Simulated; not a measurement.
# Timings for C4H4FNO2: r²SCAN, CCSD(T) and more

C4H4FNO2 (SMILES COc1cnc(F)o1) has 12 atoms, and is taken here as neutral and with spin multiplicity 1. A run at the CCSD(T)/def2-SVP level (132 basis functions) finished in 52 s, on 2 threads of an Arm Neoverse V2.

Neighbour distances include: C–F 1.31 Å, C–O 1.33 to 1.42 Å, C–N 1.27 to 1.40 Å, C–C 1.37 Å. Single points, computed with an electronic-structure code. Each run used 2 threads of an Arm Neoverse V2.
- MP2 (def2-TZVPP, 304 functions; 8 frozen orbitals): 14 s; energy −459.08885 hartree, correlation energy −1.53666 hartree
- CCSD(T) (def2-SVP, 132 functions; 8 frozen orbitals): 52 s; energy −458.30761 hartree, correlation energy −1.29942 hartree

No cost ratio is given, since the runs differ in settings.

Another geometry was used too. Neighbour distances include: C–F 1.31 Å, C–O 1.34 to 1.41 Å, C–N 1.28 to 1.38 Å, C–C 1.36 Å. Single point, run with an electronic-structure code. Settings: def2-SVP (132 functions); no search from other starts. r²SCAN-D4 took 2.8 s on 2 threads of an Arm Neoverse V2. Result: energy −459.25397 hartree, HOMO–LUMO gap 5.20 eV.

The CCSD(T)/def2-SVP run was launched with `dft run input.yaml --threads 2 --pin off --max-ram 5220MiB --events-out events.jsonl --progress --plain --runs-dir runs`.

Times are wall-clock times, each measured once on a host shared with other jobs, which makes it rough. The times of the program are those of a development build of December 2026. Unless noted, its times include a search for a lower state from other starts. Results belong to these settings; their convergence is not shown here.
